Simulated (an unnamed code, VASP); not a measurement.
# How long does r²SCAN take for Be2Ti?

The system is a crystal of composition Be2Ti. A run at the r²SCAN level (6 atoms, 4×4×6 k mesh) needed 3.3 min in VASP, with 1 MPI rank on an Intel Xeon.

Starting cell: 6 atoms, space group P4_2/mnm, edges of 4.326, 4.326 and 3.025 Å, angles of 90°, 9.44 Å³ per atom. Relaxation of cell and atoms, run with the unnamed code. Settings: plane waves to 420 eV with PAW; a 4×4×6 k mesh; no spin polarisation; PBE. Result: relaxed volume 15.18 Å³/atom, no gap.

Another cell: 6 atoms, space group P4_2/mnm, edges of 4.635, 4.635 and 3.137 Å, angles of 90°, 11.23 Å³ per atom. Single point with forces and stress, run with VASP 6.6.1. Settings: plane waves to 660 eV with PAW (Be, Ti_sv); a 4×4×6 k mesh; no spin polarisation. r²SCAN took 3.3 min with 1 MPI rank on an Intel Xeon. Result: no gap, pressure 46.6 GPa, largest force 0.424 eV/Å.

The time of r²SCAN includes a first step with PBE, which took 54 s.

Each step of the r²SCAN run was launched with `mpirun -np 1 vasp_std > vasp.out`.

Each time is the wall time of a single run on a host shared with other jobs, which makes it rough. The unnamed code was a development build of December 2026. Results belong to these settings; their convergence is not shown here.
